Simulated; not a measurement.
The cost of calculations on C6H5ClOS

C6H5ClOS (SMILES Cc1csc(C(=O)Cl)c1) has 14 atoms, and is taken here as neutral and with spin multiplicity 1. A run at the CCSD(T)/def2-SVP level (159 basis functions) took 68 s, on 4 threads of an Arm Neoverse V1. Every run below took under five minutes.

Neighbour distances include: C–Cl 1.81 Å, C–S 1.72 to 1.75 Å, C–O 1.19 Å, C–C 1.38 to 1.50 Å. Single points, computed with an electronic-structure code. Each one ran with 4 threads of an Arm Neoverse V1.

Method   Basis                       Energy (hartree)  Correlation energy (hartree)  Wall time  Notes
MP2      def2-TZVPP (371 functions)  −1163.69344       −1.55246                      18 s       17 frozen orbitals
CCSD(T)  def2-SVP (159 functions)    −1162.84072       −1.34354                      68 s       17 frozen orbitals

No ratio is drawn from the two times, since the runs differ in settings.

Another geometry was used too. Neighbour distances include: C–Cl 1.78 Å, C–S 1.71 to 1.74 Å, C–O 1.19 Å, C–C 1.37 to 1.49 Å. Single point, run with an electronic-structure code. Settings: def2-SVP (159 functions); no search from other starts. r²SCAN-D4 took 3.3 s on 4 threads of an Arm Neoverse V1. Result: energy −1164.55632 hartree.

The CCSD(T)/def2-SVP run was launched with:
    dft run input.yaml --threads 4 --pin off --max-ram 7830MiB --events-out events.jsonl --progress --plain --runs-dir runs

Each time is the wall time of a single run on a shared host, where other jobs can slow it. The program was a development build of December 2026, and later builds may differ in speed. Unless noted, its times include a search for a lower state from other starts. Results belong to these settings; their convergence is not shown here.
